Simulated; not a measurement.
# Timings for C2H6AlNO3: BLYP, CCSD(T) and more

C2H6AlNO3 (SMILES CC#[N+][Al-]([OH])([OH])[OH]) has 13 atoms, and is taken here as neutral and with spin multiplicity 1. A run at the CCSD(T)/def2-TZVPP level (312 basis functions) needed 4.2 min, on 4 threads of an Intel Xeon 6975P-C (Granite Rapids). Every run below took under five minutes.

Neighbour distances include: Al–O 1.72 Å, Al–N 2.02 Å, C–N 1.14 Å, C–C 1.44 Å. Single points, run with an electronic-structure code. Each one ran with 4 threads of an Intel Xeon 6975P-C (Granite Rapids).

| Method | Basis | Energy (hartree) | Correlation energy (hartree) | HOMO–LUMO gap (eV) | Dipole (D) | Wall time | Notes |
| --- | --- | --- | --- | --- | --- | --- | --- |
| BLYP-D4 | def2-TZVPP (312 functions) | −602.97908 | – | 4.29 | – | 1.5 s |  |
| revPBE-D4 | def2-TZVPP (312 functions) | −602.88528 | – | 4.28 | – | 1.4 s |  |
| B97M-V | def2-TZVPP (312 functions) | −602.89846 | – | 5.03 | – | 5.0 s |  |
| r²SCAN-D4 | def2-TZVPP (312 functions) | −602.82545 | – | 4.88 | 7.17 | 3.0 s | also forces |
| HSE06-D4 | def2-TZVPP (312 functions) | −602.49830 | – | 6.24 | – | 2.6 s |  |
| PBE0-D4 | def2-TZVPP (312 functions) | −602.52226 | – | 7.03 | – | 2.4 s |  |
| r²SCAN0-D4 | def2-TZVPP (312 functions) | −602.76761 | – | 7.45 | – | 3.2 s |  |
| B2PLYP | def2-TZVPP (312 functions) | −602.67527 | – | – | – | 4.5 s | 11 frozen orbitals |
| MP2 | def2-QZVPP (592 functions) | −602.00406 | −1.42023 | – | – | 20 s | 11 frozen orbitals |
| RPA@PBE | def2-TZVPP (312 functions) | −602.52189 | −2.04047 | – | – | 7.0 s | 11 frozen orbitals |
| CCSD(T) | def2-TZVPP (312 functions) | −601.95175 | −1.39300 | – | – | 4.2 min | 11 frozen orbitals |

On like hardware and at like settings, B2PLYP/def2-TZVPP took about 3.0 times as long as BLYP-D4/def2-TZVPP, RPA@PBE/def2-TZVPP about 4.7 times and CCSD(T)/def2-TZVPP about 170 times. No ratio to BLYP-D4/def2-TZVPP is drawn for r²SCAN-D4/def2-TZVPP or MP2/def2-QZVPP, since the runs differ in settings.

The CCSD(T)/def2-TZVPP run was launched with `dft run in.yaml --threads 4 --pin off --events-out ev --progress --plain --max-ram 11315MiB`.

Each time is the wall time of a single run on a host shared with other jobs, which makes it rough. The times of the program are those of a development build of December 2026. Unless noted, its times include a search for a lower state from other starts. The results hold for the settings shown, and need not be converged.
